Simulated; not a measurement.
SnH4O2Cl4: results and run times by method

SnH4O2Cl4 has 11 atoms, and is taken here as neutral and with spin multiplicity 1. A run at the CCSD(T)/def2-SVP level (146 basis functions) needed 28 s, on 4 threads of an AMD EPYC 7B13 (Zen 3), building on an earlier run.

Neighbour distances: Sn–Cl 2.36 to 2.39 Å, Sn–O 2.33 to 2.34 Å, O–H 0.97 Å. Single points, run with an electronic-structure code. Settings: no search from other starts; core potential. Each one ran with 4 threads of an AMD EPYC 7B13 (Zen 3).

Method     Basis                        Energy (hartree)  Correlation energy (hartree)  HOMO–LUMO gap (eV)  Dipole (D)  Wall time  Notes
PBE-D4     def2-mTZVPP (212 functions)  −2207.35763       –                             –                   4.17        2.1 s      also forces
B97M-V     def2-TZVP (284 functions)    −2207.77187       –                             4.39                –           11 s       started from an earlier run
r²SCAN-D4  def2-TZVP (284 functions)    −2208.18300       –                             4.18                –           6.5 s      started from an earlier run
HF         def2-TZVP (284 functions)    −2203.71871       –                             13.12               –           7.0 s      started from an earlier run
B3LYP-D4   def2-TZVP (284 functions)    −2208.43498       –                             5.35                –           8.5 s      started from an earlier run
PBE0-D4    def2-TZVP (284 functions)    −2207.53776       –                             5.94                –           9.0 s      started from an earlier run
MP2        def2-TZVP (284 functions)    −2205.29246       −1.57374                      –                   –           7.5 s      26 frozen orbitals; started from an earlier run
RPA@PBE    def2-TZVP (284 functions)    −2206.05103       −2.43392                      –                   –           9.5 s      26 frozen orbitals; started from an earlier run
CCSD(T)    def2-SVP (146 functions)     −2204.02694       −1.13185                      –                   –           28 s       26 frozen orbitals; started from an earlier run

No ratio to PBE-D4/def2-mTZVPP is drawn for the higher levels, since the runs differ in settings.

Neighbour distances at the start: Sn–Cl 2.37 to 2.39 Å, Sn–O 2.43 Å, O–H 0.96 Å. Geometry optimisations, run with an electronic-structure code. Settings: def2-SVP (146 functions); no search from other starts; core potential.

Method     Energy (hartree)  HOMO–LUMO gap (eV)  Dipole (D)  Wall time  Hardware
r²SCAN-D4  −2207.35722       4.02                4.48        25 s       4 threads, Arm Neoverse V2
PBE0-D4    −2206.70961       5.91                4.36        21 s       4 threads, AMD EPYC 7B13 (Zen 3)

No ratio is drawn from the two times, since the runs differ in hardware.

The CCSD(T)/def2-SVP run was launched with:
    dft run in.yaml --threads 4 --pin off --events-out ev --progress --plain --max-ram 4787MiB

Each time is the wall time of a single run on a host shared with other jobs, which makes it rough. The times of the program are those of a development build of December 2026. Results belong to these settings; their convergence is not shown here.
